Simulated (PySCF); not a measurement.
# The cost of calculations on C5H14N2

C5H14N2 (SMILES CCNCCCN) has 21 atoms, and is taken here as neutral and with spin multiplicity 1. A TDDFT calculation at the PBE0/def2-SVPD level (252 basis functions) took 53 s in PySCF, on 1 thread of an Arm Neoverse V1. Every run below took under a minute.

Neighbour distances: C–N 1.45 to 1.46 Å, C–C 1.52 to 1.53 Å, N–H 1.01 to 1.02 Å, C–H 1.09 to 1.11 Å. TDDFT calculations with polarisability and fields on a grid, run with PySCF 2.14.0 (with in-house routines). Settings: def2-SVPD (252 functions); density fitting. Hardware for each run: 1 thread of an Arm Neoverse V1.

| Method | Lowest singlet excitation (eV) | HOMO–LUMO gap (eV) | Wall time | Notes |
| --- | --- | --- | --- | --- |
| HCTH407 | 4.68 | 4.65 | 57 s | 1 singlet and 5 triplets |
| PBE0 | 5.82 | 6.94 | 53 s | 6 singlets and 2 triplets |

No ratio is drawn from the two times, since the runs differ in settings.

Each time is the wall time of a single run on a shared host, where other jobs can slow it. Results belong to these settings; their convergence is not shown here.
